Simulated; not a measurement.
# The cost of calculations on C2H4ClInSi

C2H4ClInSi (SMILES C#[C][In]([SiH3])[Cl]) has 9 atoms, and is taken here as neutral and with spin multiplicity 1. A run at the CCSD(T)/def2-TZVPP level (252 basis functions) took 3.3 min, on 4 threads of an Arm Neoverse V1.

Neighbour distances include: In–Cl 2.34 Å, In–Si 2.55 Å, In–C 2.08 Å, C–C 1.21 Å. Single points, run with an electronic-structure code. Settings: core potential. Each run used 4 threads of an Arm Neoverse V1.

| Method | Basis | Energy (hartree) | Correlation energy (hartree) | HOMO–LUMO gap (eV) | Dipole (D) | Wall time | Notes |
| --- | --- | --- | --- | --- | --- | --- | --- |
| LDA | def2-TZVPP (252 functions) | −1014.77116 | – | 3.78 | – | 1.4 s |  |
| revPBE-D4 | def2-TZVPP (252 functions) | −1018.38359 | – | 3.95 | – | 2.4 s |  |
| B97M-V | def2-TZVPP (252 functions) | −1018.29271 | – | 4.19 | – | 11 s |  |
| r²SCAN-D4 | def2-TZVPP (252 functions) | −1018.44811 | – | 4.31 | 3.06 | 6.0 s | also forces |
| HSE06-D4 | def2-TZVPP (252 functions) | −1018.09347 | – | 4.99 | – | 4.1 s |  |
| PBE0-D4 | def2-TZVPP (252 functions) | −1018.11407 | – | 5.74 | – | 3.8 s |  |
| r²SCAN0-D4 | def2-TZVPP (252 functions) | −1018.39763 | – | 5.99 | – | 6.5 s |  |
| PBE-QIDH | def2-TZVPP (252 functions) | −1017.72245 | – | – | – | 7.0 s | 16 frozen orbitals |
| MP2 | def2-QZVPP (456 functions) | −1016.91241 | −1.12690 | – | – | 21 s | 16 frozen orbitals |
| RPA@PBE | def2-TZVPP (252 functions) | −1017.12113 | −1.42972 | – | – | 6.5 s | 16 frozen orbitals |
| CCSD(T) | def2-TZVPP (252 functions) | −1016.72933 | −0.96962 | – | – | 3.3 min | 16 frozen orbitals |

With matching settings and hardware, PBE-QIDH/def2-TZVPP took about 4.8 times as long as LDA/def2-TZVPP, RPA@PBE/def2-TZVPP about 4.5 times and CCSD(T)/def2-TZVPP about 140 times. No ratio to LDA/def2-TZVPP is drawn for r²SCAN-D4/def2-TZVPP or MP2/def2-QZVPP, since the runs differ in settings.

The CCSD(T)/def2-TZVPP run was launched with `dft run in.yaml --threads 4 --pin off --events-out ev --progress --plain --max-ram 10444MiB`.

Each time is the wall time of a single run on a shared host, where other jobs can slow it. The times of the program are those of a development build of December 2026. Unless noted, its times include a search for a lower state from other starts. Results belong to these settings; their convergence is not shown here.
